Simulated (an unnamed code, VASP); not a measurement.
# How long does r²SCAN take for Li2MoO3?

The system is a crystal of composition Li2MoO3. A relaxation of cell and atoms at the r²SCAN+rVV10 level (12 atoms, 6×6×6 k mesh) needed 83 s in the unnamed code, on 4 threads of an Intel Xeon Platinum 8259CL (Cascade Lake).

Starting cell: 12 atoms, space group C2/m, edges of 4.927, 4.927 and 5.223 Å, angles of 99.5°, 99.5° and 117°, 8.93 Å³ per atom. Relaxation of cell and atoms, computed with the unnamed code. Settings: plane waves to 500 eV with PAW; a 6×6×6 k mesh; no spin polarisation. r²SCAN+rVV10 took 83 s on 4 threads of an Intel Xeon Platinum 8259CL (Cascade Lake). Result: relaxed volume 8.91 Å³/atom, gap 0.07 eV.

The cell is the same as at the start above. Single point with forces, stress and fields on a grid, run with VASP 6.6.1. Settings: plane waves to 750 eV with PAW (Li_sv, Mo_sv, O); a 6×6×4 k mesh; no spin polarisation; PBEsol. Result: no gap, pressure 0.4 GPa, largest force 0.115 eV/Å.

The r²SCAN+rVV10 run was launched with `dft run input.yaml --threads 4 --pin off --max-ram 4608MiB --backend cpu --events-out ev --progress --plain --runs-dir out`.

Each time is the wall time of a single run on a shared host, where other jobs can slow it. The times of the unnamed code are those of a development build of December 2026. Gaps are read on the k mesh, which can miss the band edges. The results hold for the settings shown, and need not be converged.
